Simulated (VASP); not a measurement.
# Cu2CdSnS4: results and run times by method

The system is a crystal of composition Cu2CdSnS4. A relaxation of cell and atoms at the r²SCAN level (8 atoms, 10×10×10 k mesh) needed 51 min in VASP, with 4 MPI ranks on an Intel Xeon 6975P-C (Granite Rapids).

Starting cell: 8 atoms, space group I-42m, edges of 6.779 Å, angles of 131°, 131° and 71.7°, 21.68 Å³ per atom. Relaxations of cell and atoms, computed with VASP 6.6.1. Settings: plane waves to 600 eV with PAW (Cd, Cu, S, Sn_d); a 10×10×10 k mesh; no spin polarisation.
- LDA: 20 min with 4 MPI ranks on an Intel Xeon Platinum 8559C (Emerald Rapids); relaxed volume 20.10 Å³/atom, gap 0.02 eV
- PBEsol: 77 min with 4 MPI ranks on an Intel Xeon Platinum 8375C (Ice Lake); relaxed volume 20.76 Å³/atom, gap 0.03 eV
- r²SCAN: 51 min with 4 MPI ranks on an Intel Xeon 6975P-C (Granite Rapids); relaxed volume 21.23 Å³/atom, gap 0.32 eV

No ratio to LDA is drawn for r²SCAN, since the runs differ in hardware. The cell relaxes to 21.23 Å³ per atom with r²SCAN, against 20.10 with LDA.

The r²SCAN run was launched with `mpirun -np 4 vasp_std > vasp.out`.

Each time is the wall time of a single run on a host shared with other jobs, which makes it rough. Gaps are read on the k mesh, which can miss the band edges. Results belong to these settings; their convergence is not shown here.
